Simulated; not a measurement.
C23H18N6: results and run times by method

C23H18N6 has 47 atoms, and is taken here with a charge of +1 and with spin multiplicity 2. A run at the PBE0-D4/def2-TZVP level (1007 basis functions) needed 19 s, on one NVIDIA H100 GPU and 2 threads of an AMD EPYC 7R13 (Zen 3). Every run below took under a minute.

Neighbour distances: C–N 1.17 to 1.45 Å, C–C 1.39 to 1.48 Å, C–H 1.10 to 1.11 Å. Single points, computed with an electronic-structure code. Settings: def2-TZVP (1007 functions); unrestricted; no search from other starts; density fitting. Hardware for each run: one NVIDIA H100 GPU and 2 threads of an AMD EPYC 7R13 (Zen 3).

Method   Energy (hartree)  Wall time  Notes
PBE-D4   −1214.53205       15 s       started from an earlier run
PBE0-D4  −1214.57247       19 s

No cost ratio is given, since the runs differ in settings.

The PBE0-D4 run was launched with:
    dft run in.yaml --threads 2 --pin off --events-out ev --progress --plain --max-ram 32768MiB --backend cuda --devices 0, --max-vram 18GiB

Each time is the wall time of a single run on a shared host, where other jobs can slow it. Other jobs may have used the GPU too. The times of the program are those of a development build of December 2026. The results hold for the settings shown, and need not be converged.
